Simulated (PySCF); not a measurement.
C3H2NS: results and run times by method

C3H2NS (SMILES C1=C[S+]=CN=1) has 7 atoms, and is taken here with a charge of +1 and with spin multiplicity 1. A run at the PBE0-D3(BJ)/def2-TZVPP level (194 basis functions) took 8.7 s in PySCF, on 1 thread of an Arm Neoverse N1.

Neighbour distances: C–S 1.75 to 1.77 Å, C–N 1.26 to 1.31 Å, C–C 1.31 Å, C–H 1.07 to 1.08 Å. Single point, computed with PySCF 2.14.0 (with in-house routines). Settings: def2-TZVP (173 functions); density fitting. M06-2X took 20 s on 1 thread of an Arm Neoverse N1. Result: energy −568.02005 hartree, HOMO–LUMO gap 5.99 eV.

Another geometry was used too. Neighbour distances: C–S 1.73 to 1.77 Å, C–N 1.25 to 1.33 Å, C–C 1.32 Å, C–H 1.09 to 1.10 Å. Single point, run with PySCF 2.14.0 (with in-house routines). Settings: def2-TZVPP (194 functions); density fitting. PBE0-D3(BJ) took 8.7 s on 1 thread of an Arm Neoverse N1. Result: energy −567.77884 hartree, HOMO–LUMO gap 3.92 eV.

Each time is the wall time of a single run on a host shared with other jobs, which makes it rough. The results hold for the settings shown, and need not be converged.
